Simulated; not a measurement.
# What r²SCAN and CCSD(T) cost for GaSiHO3

GaSiHO3 (SMILES O=[Si](O)[O][Ga]) has 6 atoms, and is taken here as neutral and with spin multiplicity 1. A run at the CCSD(T)/def2-SVP level (97 basis functions) finished in 15 s, on 1 thread of an Arm Neoverse V1. Every run below took under a minute.

Neighbour distances: Ga–O 1.85 Å, Si–O 1.53 to 1.65 Å, O–H 0.97 Å. Single points, run with an electronic-structure code. Each one ran with 1 thread of an Arm Neoverse V1.

| Method | Basis | Energy (hartree) | Correlation energy (hartree) | HOMO–LUMO gap (eV) | Dipole (D) | Wall time | Notes |
| --- | --- | --- | --- | --- | --- | --- | --- |
| PBE0 | def2-TZVPD (226 functions) | −2440.28300 | – | 6.07 | 4.00 | 18 s | also forces |
| MP2 | def2-TZVPP (197 functions) | −2438.64993 | −1.01276 | – | – | 8.4 s | 17 frozen orbitals |
| CCSD(T) | def2-SVP (97 functions) | −2437.82946 | −0.85363 | – | – | 15 s | 17 frozen orbitals |

No ratio to PBE0/def2-TZVPD is drawn for MP2/def2-TZVPP or CCSD(T)/def2-SVP, since the runs differ in settings.

Another geometry was used too. Neighbour distances: Ga–O 1.83 Å, Si–O 1.51 to 1.62 Å, O–H 0.95 Å. Single point, run with an electronic-structure code. Settings: def2-SVP (97 functions); no search from other starts. r²SCAN-D4 took 3.6 s on 1 thread of an Arm Neoverse V1. Result: energy −2440.10504 hartree.

The CCSD(T)/def2-SVP run was launched with `dft run input.yaml --threads 1 --pin off --max-ram 2610MiB --events-out events.jsonl --progress --plain --runs-dir runs`.

Each time is the wall time of a single run on a shared host, where other jobs can slow it. The program was a development build of December 2026, and later builds may differ in speed. Unless noted, its times include a search for a lower state from other starts. The results hold for the settings shown, and need not be converged.
